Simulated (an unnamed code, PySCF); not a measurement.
The cost of calculations on CNO

CNO has 3 atoms, and is taken here with a charge of −1 and with spin multiplicity 3, which need not be its ground state. A run at the CCSD(T)/def2-QZVPPD level (189 basis functions) took 55 s in the unnamed code, on 2 threads of a virtual AMD Turin (Zen 5).

Neighbour distances: C–O 1.24 Å, C–N 1.29 Å. Single points, computed with the unnamed code. Settings: unrestricted. Each one ran with 2 threads of a virtual AMD Turin (Zen 5).

Method     Basis                        Energy (hartree)  Correlation energy (hartree)  Wall time  Notes
LDA        def2-TZVPPD                  −166.74915        –                             1.8 s
PBE-D4     def2-TZVPPD                  −167.89488        –                             2.8 s
r²SCAN-D4  def2-TZVPPD                  −167.98816        –                             5.9 s
B3LYP-D4   def2-TZVPPD                  −168.07619        –                             2.3 s
PBE0-D4    def2-SVPD (63 functions)     −167.69383        –                             1.2 s
ωB97M-V    def2-TZVPPD                  −168.02012        –                             9.9 s
B2PLYP     def2-TZVPPD                  −167.95115        –                             4.2 s      3 frozen orbitals
CCSD(T)    def2-TZVPPD                  −167.74988        −0.58065                      16 s       3 frozen orbitals
CCSD(T)    def2-QZVPPD (189 functions)  −167.79296        −0.61670                      55 s       3 frozen orbitals

No ratio to PBE-D4/def2-TZVPPD is drawn for the higher levels, because of different settings or searches for a lower state.

Another geometry was used too. Neighbour distances: C–O 1.17 Å, C–N 1.23 Å. Single points, run with PySCF 2.14.0 (with in-house routines). Settings: ma-def2-TZVP (105 functions); unrestricted; density fitting. Hardware for each run: 1 thread of an Arm Neoverse V1.

Method        Energy (hartree)
OPBE          −167.97192
HF            −167.16080
B3LYP-D3(BJ)  −168.05565

No ratio to OPBE is drawn for B3LYP-D3(BJ), because of a very short run. The highest filled level lies above zero in at least one run, where the extra charge is then held only by the finite basis.

The CCSD(T)/def2-QZVPPD run was launched with:
    dft run input.yaml --threads 2 --pin off --max-ram 5120MiB --backend cpu --events-out ev --progress --plain --runs-dir out

Each time is the wall time of a single run on a host shared with other jobs, which makes it rough. The times of the unnamed code are those of a development build of December 2026. Unless noted, its times include a search for a lower state from other starts. The results hold for the settings shown, and need not be converged.
